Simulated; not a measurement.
# Si2NH2: results and run times by method

Si2NH2 (SMILES [Si]N[SiH]) has 5 atoms, and is taken here as neutral and with spin multiplicity 2. A run at the r²SCAN-D4/def2-SVP level (60 basis functions) finished in 8.4 s, on 1 thread of an Intel Xeon at 2.5 GHz (Skylake/Cascade Lake). Every run below took under ten seconds.

Neighbour distances: Si–N 1.74 Å, Si–H 1.51 Å, N–H 1.01 Å. Single points, computed with an electronic-structure code. Settings: unrestricted. Hardware for each run: 1 thread of an Intel Xeon at 2.5 GHz (Skylake/Cascade Lake).

| Method | Basis | Energy (hartree) | Wall time | Notes |
| --- | --- | --- | --- | --- |
| r²SCAN-D4 | def2-SVP (60 functions) | −634.55035 | 8.4 s | no search from other starts |
| HF | STO-3G (25 functions) | −626.01922 | 1.6 s |  |

No cost ratio is given, since the runs differ in settings.

The r²SCAN-D4/def2-SVP run was launched with `dft run input.yaml --threads 1 --pin off --max-ram 2610MiB --events-out events.jsonl --progress --plain --runs-dir runs`.

Each time is the wall time of a single run on a shared host, where other jobs can slow it. The program was a development build of December 2026, and later builds may differ in speed. Unless noted, its times include a search for a lower state from other starts. Results belong to these settings; their convergence is not shown here.
